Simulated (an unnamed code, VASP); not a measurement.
# Timings for CsLuS2: PBE, HSE06 and more

The system is a crystal of composition CsLuS2. A run at the HSE06 level (8 atoms, 6×6×2 k mesh) took 5.2 min in the unnamed code, on 4 threads of an Arm Neoverse V1.

Cell: 8 atoms, space group P6_3/mmc, edges of 3.998, 3.998 and 16.040 Å, angles of 90°, 90° and 120°, 27.75 Å³ per atom. Single points with forces and stress, computed with the unnamed code. Settings: no spin polarisation.
- PBE (plane waves to 420 eV with PAW; 12×12×2 mesh; also bands on a path): 16 s on 4 threads of an Arm Neoverse V1; gap 2.13 eV, pressure 0.8 GPa, largest force 0.090 eV/Å
- r²SCAN (plane waves to 500 eV with PAW; 6×6×2 mesh): 12 s on 2 threads of an Arm Neoverse V2; gap 2.51 eV, pressure 0.0 GPa, largest force 0.001 eV/Å
- HSE06 (plane waves to 420 eV with PAW; 6×6×2 mesh; also bands on a path and fields on a grid): 5.2 min on 4 threads of an Arm Neoverse V1; gap 3.09 eV, pressure 0.5 GPa, largest force 0.082 eV/Å
- PBE0 (plane waves to 420 eV with PAW; 6×6×2 mesh; also bands on a path): 5.1 min on 4 threads of an Arm Neoverse V1; gap 3.78 eV, pressure 0.4 GPa, largest force 0.086 eV/Å

No ratio to PBE is drawn for r²SCAN, HSE06 or PBE0, since the runs differ in hardware or settings.

Starting cell: 8 atoms, space group P6_3/mmc, edges of 3.989, 3.989 and 16.057 Å, angles of 90°, 90° and 120°, 27.66 Å³ per atom. Relaxations of cell and atoms, computed with VASP 6.6.1. Settings: a 6×6×2 k mesh; no spin polarisation. Each run used 1 MPI rank on an AMD EPYC (Zen 5).
- PBEsol (plane waves to 600 eV with PAW (Cs_sv, Lu, S)): relaxed volume 26.80 Å³/atom, gap 1.93 eV
- r²SCAN (plane waves to 660 eV with PAW (Cs_sv, Lu, S)): relaxed volume 27.91 Å³/atom, gap 2.52 eV

The HSE06 run was launched with `dft run input.yaml --threads 4 --pin off --max-ram 5529MiB --backend cpu --events-out ev --progress --plain --runs-dir out`.

Each time is the wall time of a single run on a shared host, where other jobs can slow it. The unnamed code was a development build of December 2026, and later builds may differ in speed. Gaps are read on the k mesh, which can miss the band edges. The results hold for the settings shown, and need not be converged.
